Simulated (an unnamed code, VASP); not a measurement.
Ba2NF: results and run times by method

The system is a crystal of composition Ba2NF. A relaxation of cell and atoms at the r²SCAN+rVV10 level (8 atoms, 4×4×4 k mesh) finished in 77 s in the unnamed code, on 2 threads of an AMD EPYC 7R13 (Zen 3).

Starting cell: 8 atoms, space group Cmcm, edges of 5.302, 5.302 and 7.009 Å, angles of 90°, 90° and 95.3°, 24.52 Å³ per atom. Relaxation of cell and atoms, run with the unnamed code. Further output: fields on a grid. Settings: plane waves to 500 eV with PAW; a 4×4×4 k mesh; no spin polarisation. r²SCAN+rVV10 took 77 s on 2 threads of an AMD EPYC 7R13 (Zen 3). Result: relaxed volume 24.65 Å³/atom, gap 0.90 eV.

The cell is the same as at the start above. Single point with forces and stress, computed with VASP 6.6.1. Settings: plane waves to 600 eV with PAW (Ba_sv, F, N); a 4×4×4 k mesh; no spin polarisation; PBEsol. Result: gap 0.58 eV, pressure 1.7 GPa, largest force 0.326 eV/Å.

The r²SCAN+rVV10 run was launched with:
    dft run input.yaml --threads 2 --pin off --max-ram 18432MiB --backend cpu --events-out ev --progress --plain --runs-dir out

Times are wall-clock times, each measured once on a shared host, where other jobs can slow it. The times of the unnamed code are those of a development build of December 2026. Gaps are read on the k mesh, which can miss the band edges. The results hold for the settings shown, and need not be converged.
